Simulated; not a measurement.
LiAlSi3H8 at 2 levels of theory: results, times and hardware

LiAlSi3H8 has 13 atoms, and is taken here as neutral and with spin multiplicity 1. A run at the CCSD(T)/def2-SVP level (121 basis functions) needed 8.7 s, on 2 threads of an Intel Xeon at 2.7 GHz. Every run below took under a minute.

Neighbour distances include: Al–Si 2.36 to 2.52 Å, Li–Si 2.54 to 2.88 Å, Li–Al 3.11 Å, Si–H 1.49 to 1.54 Å. Single points, computed with an electronic-structure code. Each run used 2 threads of an Intel Xeon at 2.7 GHz.

Method   Basis                       Energy (hartree)  Correlation energy (hartree)  Wall time  Notes
MP2      def2-TZVPP (299 functions)  −1121.34257       −0.50923                      10 s       20 frozen orbitals
CCSD(T)  def2-SVP (121 functions)    −1120.91789       −0.48084                      8.7 s      20 frozen orbitals

No cost ratio is given, since the runs differ in settings.

The CCSD(T)/def2-SVP run was launched with:
    dft run input.yaml --threads 2 --pin off --max-ram 4350MiB --events-out events.jsonl --progress --plain --runs-dir runs

Each time is the wall time of a single run on a host shared with other jobs, which makes it rough. The program was a development build of December 2026, and later builds may differ in speed. Unless noted, its times include a search for a lower state from other starts. The results hold for the settings shown, and need not be converged.
